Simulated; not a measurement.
# CH2FNTe at 2 levels of theory: results, times and hardware

CH2FNTe (SMILES FC1N[Te]1) has 6 atoms, and is taken here as neutral and with spin multiplicity 1. A run at the r²SCAN-D4/def2-SVP level (78 basis functions) took 2.4 s, on 1 thread of an Arm Neoverse V1. Every run below took under ten seconds.

Neighbour distances include: N–Te 2.12 Å, C–Te 2.16 Å, C–F 1.34 Å, C–N 1.38 Å. Single points, run with an electronic-structure code. Hardware for each run: 1 thread of an Arm Neoverse V1.

| Method | Basis | Energy (hartree) | Wall time | Notes |
| --- | --- | --- | --- | --- |
| r²SCAN-D4 | def2-SVP (78 functions) | −461.72124 | 2.4 s | no search from other starts; core potential |
| HF | STO-3G (44 functions) | −6737.40459 | 0.52 s |  |

No cost ratio is given, since the runs differ in settings.

The r²SCAN-D4/def2-SVP run was launched with `dft run input.yaml --threads 1 --pin off --max-ram 2610MiB --events-out events.jsonl --progress --plain --runs-dir runs`.

Times are wall-clock times, each measured once on a host shared with other jobs, which makes it rough. The times of the program are those of a development build of December 2026. Unless noted, its times include a search for a lower state from other starts. The results hold for the settings shown, and need not be converged.
